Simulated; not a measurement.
# Timings for InGa3N4: PBE, HSE06 and more

The system is a crystal of composition InGa3N4. A run at the HSE06 level (8 atoms, 4×4×4 k mesh) took 2.2 min, on 4 threads of an Arm Neoverse V2. Every run below took under five minutes.

Cell: 8 atoms, space group Pm, edges of 5.322, 3.263 and 5.693 Å, angles of 90°, 89.9° and 90°, 12.36 Å³ per atom. Single points with forces, stress and bands on a path, run with an electronic-structure code. Settings: no spin polarisation. Hardware for each run: 4 threads of an Arm Neoverse V2.

| Method | Basis | k mesh | Gap (eV) | Pressure (GPa) | Largest force (eV/Å) | Wall time | Notes |
| --- | --- | --- | --- | --- | --- | --- | --- |
| PBE | PAW, 420 eV | 6×8×4 | 1.00 | 5.5 | 0.092 | 14 s | also fields on a grid |
| r²SCAN | PAW, 500 eV | 6×8×4 | 1.36 | 0.0 | 0.003 | 21 s | also fields on a grid |
| HSE06 | PAW, 420 eV | 4×4×4 | 2.17 | −0.5 | 0.173 | 2.2 min |  |
| PBE0 | PAW, 420 eV | 4×4×4 | 2.86 | −0.7 | 0.174 | 2.1 min |  |

No ratio to PBE is drawn for r²SCAN, HSE06 or PBE0, since the runs differ in settings.

Starting cell: 8 atoms, space group Pm, edges of 5.382, 3.299 and 5.751 Å, angles of 90°, 89.9° and 90°, 12.77 Å³ per atom. Relaxation of cell and atoms, computed with an electronic-structure code. Settings: plane waves to 500 eV with PAW; a 4×8×4 k mesh; no spin polarisation. r²SCAN took 60 s on 4 threads of an Arm Neoverse V2. Result: relaxed volume 12.36 Å³/atom, gap 1.36 eV.

The HSE06 run was launched with `dft run input.yaml --threads 4 --pin off --max-ram 6451MiB --backend cpu --events-out ev --progress --plain --runs-dir out`.

Times are wall-clock times, each measured once on a shared host, where other jobs can slow it. The times of the program are those of a development build of December 2026. Gaps are read on the k mesh, which can miss the band edges. The results hold for the settings shown, and need not be converged.
